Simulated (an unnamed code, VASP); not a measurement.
# How long does PBE0 take for CaCd2Sb2?

The system is a crystal of composition CaCd2Sb2. A run at the PBE0 level (5 atoms, 3×3×1 k mesh) took 5.5 min in VASP, with 1 MPI rank on an Intel Xeon Platinum 8375C (Ice Lake).

Starting cell: 5 atoms, space group P-3m1, edges of 4.693, 4.693 and 7.624 Å, angles of 90°, 90° and 120°, 29.08 Å³ per atom. Relaxation of cell and atoms, computed with the unnamed code. Settings: plane waves to 420 eV with PAW; a 9×9×6 k mesh; no spin polarisation; PBE. Result: relaxed volume 29.51 Å³/atom, gap 0.11 eV.

Another cell: 5 atoms, space group P-3m1, edges of 4.731, 4.731 and 7.951 Å, angles of 90°, 90° and 120°, 30.82 Å³ per atom. Single point with forces, stress and fields on a grid, computed with VASP 6.6.1. Settings: plane waves to 400 eV with PAW (Ca_sv, Cd, Sb); a 3×3×1 k mesh; no spin polarisation. PBE0 took 5.5 min with 1 MPI rank on an Intel Xeon Platinum 8375C (Ice Lake). Result: gap 1.39 eV, pressure −2.3 GPa, largest force 0.643 eV/Å.

The forces show that the atoms are well away from equilibrium. The time of PBE0 includes a first step with PBE, which took 24 s.

Each step of the PBE0 run was launched with `mpirun -np 1 vasp_std > vasp.out`.

Times are wall-clock times, each measured once on a host shared with other jobs, which makes it rough. The unnamed code was a development build of December 2026. Gaps are read on the k mesh, which can miss the band edges. The 3×3×1 mesh is coarse, and a denser one would cost more. The results hold for the settings shown, and need not be converged.
